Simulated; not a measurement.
# Timings for IrRhGa2: PBE and r²SCAN

The system is a crystal of composition IrRhGa2. A relaxation of cell and atoms at the r²SCAN level (4 atoms, 14×14×14 k mesh) needed 2.5 min, on 1 thread of an Arm Neoverse V1. Every run below took under five minutes.

Starting cell: 4 atoms, space group Fm-3m, edges of 4.311 Å, angles of 60°, 14.16 Å³ per atom. Relaxations of cell and atoms, computed with an electronic-structure code. Settings: a 14×14×14 k mesh; no spin polarisation.

| Method | Basis | Relaxed volume (Å³/atom) | Gap (eV) | Wall time | Hardware |
| --- | --- | --- | --- | --- | --- |
| PBE | PAW, 420 eV | 14.14 | none | 29 s | 1 thread, Arm Neoverse V2 |
| r²SCAN | PAW, 500 eV | 13.71 | none | 2.5 min | 1 thread, Arm Neoverse V1 |

No cost ratio is given, since the runs differ in hardware and settings.

The r²SCAN run was launched with `dft run input.yaml --threads 1 --pin off --max-ram 2560MiB --backend cpu --events-out ev --progress --plain --runs-dir out`.

Each time is the wall time of a single run on a shared host, where other jobs can slow it. The times of the program are those of a development build of December 2026. The results hold for the settings shown, and need not be converged.
